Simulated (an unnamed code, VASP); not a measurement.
# Zn16HS16: results and run times by method

The system is a supercell of composition Zn16HS16. A run at the PBE0 level (33 atoms, 1×1×1 k mesh) finished in 8.0 min in VASP, with 4 MPI ranks on an Intel Xeon Platinum 8488C (Sapphire Rapids).

Cell: 33 atoms, edges of 9.429 Å, angles of 109.5°, 19.55 Å³ per atom. Single points with forces, stress and populations, run with VASP 6.6.1. Settings: plane waves to 400 eV with PAW (H, S, Zn); a 1×1×1 k mesh; spin-polarised; total moment held.

| Method | Pressure (GPa) | Largest force (eV/Å) | Net moment (μB) | Wall time | Hardware | Notes |
| --- | --- | --- | --- | --- | --- | --- |
| PBE | 1.1 | 0.008 | 1.00 | 7.4 min | 1 MPI rank, Intel Xeon Platinum 8375C (Ice Lake) |  |
| PBE0 | −0.6 | 0.396 | 1.00 | 8.0 min | 4 MPI ranks, Intel Xeon Platinum 8488C (Sapphire Rapids) | PRECFOCK = Fast |

No cost ratio is given, since the runs differ in hardware and settings. The time of PBE0 includes a first step with PBE, which took 1.7 min. A busy host probably lengthened the run of PBE0.

Cell: 33 atoms, edges of 9.429 Å, angles of 109.5°, 19.55 Å³ per atom. Its atoms' positions may differ from those above. Single points with forces, run with the unnamed code. Settings: spin-polarised; total moment held. Each run used 8 threads of an Intel Xeon 6975P-C (Granite Rapids).

| Method | Basis | k mesh | Gap (eV) | Largest force (eV/Å) | Net moment (μB) |
| --- | --- | --- | --- | --- | --- |
| PBE | PAW (an earlier set), 420 eV | 2×2×2 shifted | 1.34 | 0.021 | 1.00 |
| r²SCAN | PAW (an earlier set), 500 eV | 1×1×1 shifted | 2.33 | 0.056 | 1.00 |

Each step of the PBE0 run was launched with `mpirun -np 4 vasp_gam > vasp.out`.

Times are wall-clock times, each measured once on a host shared with other jobs, which makes it rough. The unnamed code was a development build of December 2026. Gaps lie between the cell's highest filled and lowest empty level on the k mesh. The 1×1×1 mesh is coarse, and a denser one would cost more. Results belong to these settings; their convergence is not shown here.
